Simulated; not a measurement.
# The cost of calculations on BH2F4

BH2F4 (SMILES F[B-](F)(F)F.[H][H]) has 7 atoms, and is taken here with a charge of −1 and with spin multiplicity 1. A run at the CCSD(T)/def2-TZVPPD level (231 basis functions) took 2.6 min, on 4 threads of an Arm Neoverse V2. Every run below took under five minutes.

Neighbour distances: B–F 1.40 to 1.41 Å, H–H 0.75 Å. No bond of normal length joins BF4 and H2, which come within 2.32 Å. Single points, computed with an electronic-structure code. Hardware for each run: 4 threads of an Arm Neoverse V2.

| Method | Basis | Energy (hartree) | Correlation energy (hartree) | HOMO–LUMO gap (eV) | Wall time | Notes |
| --- | --- | --- | --- | --- | --- | --- |
| BLYP-D4 | def2-TZVPPD (231 functions) | −425.87211 | – | – | 1.7 s |  |
| PBE-D4 | def2-TZVPPD (231 functions) | −425.48494 | – | – | 1.4 s |  |
| B97M-V | def2-TZVPPD (231 functions) | −425.77118 | – | – | 6.5 s |  |
| r²SCAN-D4 | def2-TZVPPD (231 functions) | −425.72973 | – | – | 2.7 s |  |
| HF | STO-3G (27 functions) | −417.73256 | – | – | 0.10 s |  |
| B3LYP-D4 | def2-TZVPPD (231 functions) | −425.92621 | – | – | 2.4 s |  |
| HSE06-D4 | def2-TZVPPD (231 functions) | −425.47207 | – | – | 2.3 s |  |
| PBE0-D4 | def2-TZVPPD (231 functions) | −425.49025 | – | 9.07 | 2.1 s |  |
| B2PLYP | def2-TZVPPD (231 functions) | −425.68185 | – | – | 4.0 s | 5 frozen orbitals |
| MP2 | def2-QZVPPD (393 functions) | −425.34071 | −1.25761 | – | 11 s | 5 frozen orbitals |
| CCSD(T) | def2-TZVPPD (231 functions) | −425.26239 | −1.19665 | – | 2.6 min | 5 frozen orbitals |

With matching settings and hardware, PBE0-D4/def2-TZVPPD took about 1.4 times as long as PBE-D4/def2-TZVPPD, B2PLYP/def2-TZVPPD about 2.8 times and CCSD(T)/def2-TZVPPD about 110 times. No ratio to PBE-D4/def2-TZVPPD is drawn for MP2/def2-QZVPPD, since the runs differ in settings.

The CCSD(T)/def2-TZVPPD run was launched with `dft run in.yaml --threads 4 --pin off --events-out ev --progress --plain --max-ram 9574MiB`.

Times are wall-clock times, each measured once on a shared host, where other jobs can slow it. The program was a development build of December 2026, and later builds may differ in speed. Unless noted, its times include a search for a lower state from other starts. The results hold for the settings shown, and need not be converged.
